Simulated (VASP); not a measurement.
# Ba2SrPuO6: results and run times by method

The system is a crystal of composition Ba2SrPuO6. A run at the r²SCAN level (10 atoms, 6×6×6 k mesh) needed 9.0 min in VASP, with 4 MPI ranks on an Intel Xeon 6975P-C (Granite Rapids). Every run below took under ten minutes.

Cell: 10 atoms, space group Fm-3m, edges of 6.298 Å, angles of 60°, 17.66 Å³ per atom. Single points with forces, stress and populations, computed with VASP 6.6.1. Settings: a 6×6×6 k mesh; spin-polarised.

| Method | Basis | Gap (eV) | Pressure (GPa) | Largest force (eV/Å) | Net moment (μB) | Wall time | Hardware |
| --- | --- | --- | --- | --- | --- | --- | --- |
| PBE | PAW (Ba_sv, O, Pu, Sr_sv), 600 eV | 0.40 | −0.6 | 0.303 | 0.00 | 8.5 min | 1 MPI rank, Intel Xeon Platinum 8488C (Sapphire Rapids) |
| r²SCAN | PAW (Ba_sv, O, Pu, Sr_sv), 880 eV | none | −1.6 | 0.224 | 2.00 | 9.0 min | 4 MPI ranks, Intel Xeon 6975P-C (Granite Rapids) |

No ratio is drawn from the two times, since the runs differ in hardware and settings. The time of r²SCAN includes a first step with PBE, which took 3.2 min.

Each step of the r²SCAN run was launched with `mpirun -np 4 vasp_std > vasp.out`.

Each time is the wall time of a single run on a shared host, where other jobs can slow it. Gaps are read on the k mesh, which can miss the band edges. Some runs may not have reached the lowest state. The results hold for the settings shown, and need not be converged.
